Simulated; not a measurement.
Timings for Ta2O5: PBE, B3LYP and more

The system is a crystal of composition Ta2O5. A run at the B3LYP level (14 atoms, 4×2×6 k mesh) needed 48 s, on 8 threads of an Arm Neoverse V2. Every run below took under five minutes.

Cell: 14 atoms, space group Pbam, edges of 5.702, 11.985 and 3.570 Å, angles of 90°, 17.42 Å³ per atom. Single points, computed with an electronic-structure code. Settings: no spin polarisation.

Method  Basis                         k mesh  Gap (eV)  Wall time  Hardware                                            Notes
PBE     PAW (an earlier set), 420 eV  4×2×6   3.10      26 s       8 threads, Arm Neoverse V2                          also bands on a path
r²SCAN  PAW (an earlier set), 500 eV  5×3×8   3.52      68 s       1 × NVIDIA H100 + 2 threads, AMD EPYC 7R13 (Zen 3)  also bands on a path
B3LYP   PAW (an earlier set), 420 eV  4×2×6   4.86      48 s       8 threads, Arm Neoverse V2
HSE06   PAW (an earlier set), 420 eV  4×2×6   4.56      10 s       1 × NVIDIA H100 + 4 threads, AMD EPYC 7R13 (Zen 3)
PBE0    PAW (an earlier set), 420 eV  4×2×6   5.31      60 s       8 threads, Arm Neoverse V1

No ratio to PBE is drawn for the higher levels, since the runs differ in hardware or settings. The gap is 1.76 eV wider with B3LYP than with PBE.

Starting cell: 14 atoms, space group Pbam, edges of 5.791, 12.034 and 3.615 Å, angles of 90°, 17.99 Å³ per atom. Relaxations of cell and atoms, computed with an electronic-structure code. Settings: a 4×2×6 k mesh; no spin polarisation. Each one ran with one NVIDIA H100 GPU and 2 threads of an AMD EPYC 7R13 (Zen 3).

Method  Basis        Relaxed volume (Å³/atom)  Gap (eV)  Wall time  Notes
PBEsol  PAW, 420 eV  17.45                     3.02      35 s       also fields on a grid
r²SCAN  PAW, 500 eV  17.28                     3.56      70 s

No cost ratio is given, since the runs differ in settings.

The B3LYP run was launched with:
    dft run input.yaml --threads 8 --pin off --max-ram 19783MiB --backend cpu --events-out ev --progress --plain --runs-dir out

Each time is the wall time of a single run on a shared host, where other jobs can slow it. Other jobs may have used the GPU too. The times of the program are those of a development build of December 2026. Gaps are read on the k mesh, which can miss the band edges. The results hold for the settings shown, and need not be converged.
